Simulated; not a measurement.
# The cost of calculations on C2H6AlClO

C2H6AlClO has 11 atoms, and is taken here as neutral and with spin multiplicity 1. A run at the r²SCAN-D4/def2-SVP level (108 basis functions) finished in 8.5 s, on 2 threads of an Intel Xeon at 2.5 GHz (Skylake/Cascade Lake). Every run below took under ten seconds.

Neighbour distances include: Al–Cl 2.35 Å, C–Cl 1.83 Å, Al–O 1.84 Å, Al–C 1.99 to 2.01 Å. Single points, run with an electronic-structure code. Hardware for each run: 2 threads of an Intel Xeon at 2.5 GHz (Skylake/Cascade Lake).

| Method | Basis | Energy (hartree) | HOMO–LUMO gap (eV) | Wall time | Notes |
| --- | --- | --- | --- | --- | --- |
| r²SCAN-D4 | def2-SVP (108 functions) | −857.15515 | 5.72 | 8.5 s | no search from other starts |
| HF | STO-3G (39 functions) | −845.72435 | – | 1.6 s |  |

No ratio is drawn from the two times, since the runs differ in settings.

The r²SCAN-D4/def2-SVP run was launched with `dft run input.yaml --threads 2 --pin off --max-ram 5220MiB --events-out events.jsonl --progress --plain --runs-dir runs`.

Each time is the wall time of a single run on a host shared with other jobs, which makes it rough. The times of the program are those of a development build of December 2026. Unless noted, its times include a search for a lower state from other starts. Results belong to these settings; their convergence is not shown here.
